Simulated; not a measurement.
# What PBEsol and HSE06 cost for Mg8Al16O31Cl

The system is a supercell of composition Mg8Al16O31Cl. A run at the HSE06 level (56 atoms, 1×1×1 shifted k mesh) finished in 49 s, on one NVIDIA H100 GPU and 2 threads of an AMD EPYC 7R13 (Zen 3). Every run below took under a minute.

Cell: 56 atoms, edges of 8.106 Å, angles of 90°, 9.51 Å³ per atom. Single point with forces, populations and analysis of states, run with an electronic-structure code. Settings: plane waves to 420 eV with PAW; a 1×1×1 shifted k mesh; spin-polarised; symmetry off. HSE06 took 49 s on one NVIDIA H100 GPU and 2 threads of an AMD EPYC 7R13 (Zen 3). Result: gap 0.47 eV, largest force 0.175 eV/Å, net moment 1.00 μB.

At one k point in this cell, the results of HSE06 may be off.

Starting cell: 56 atoms, edges of 8.106 Å, angles of 90°, 9.51 Å³ per atom. Its atoms' positions may differ from those above. Relaxation of the atoms, computed with an electronic-structure code. Further output: populations. Settings: plane waves to 420 eV with PAW; a 1×1×1 shifted k mesh; spin-polarised; symmetry off. PBEsol took 14 s on one NVIDIA H100 GPU and 2 threads of an AMD EPYC 7R13 (Zen 3). Result: gap 0.10 eV, net moment 0.98 μB.

The HSE06 run was launched with `dft run in.yaml --threads 2 --pin off --max-ram 20900MiB --runs-dir r --events-out ev --progress --plain --backend cuda --devices 0, --max-vram 18GiB`.

Times are wall-clock times, each measured once on a host shared with other jobs, which makes it rough. Other jobs may have used the GPU too. The times of the program are those of a development build of December 2026. With spin, its times can include a search for a lower state. Gaps lie between the cell's highest filled and lowest empty level on the k mesh. The 1×1×1 mesh is coarse, and a denser one would cost more. The results hold for the settings shown, and need not be converged.
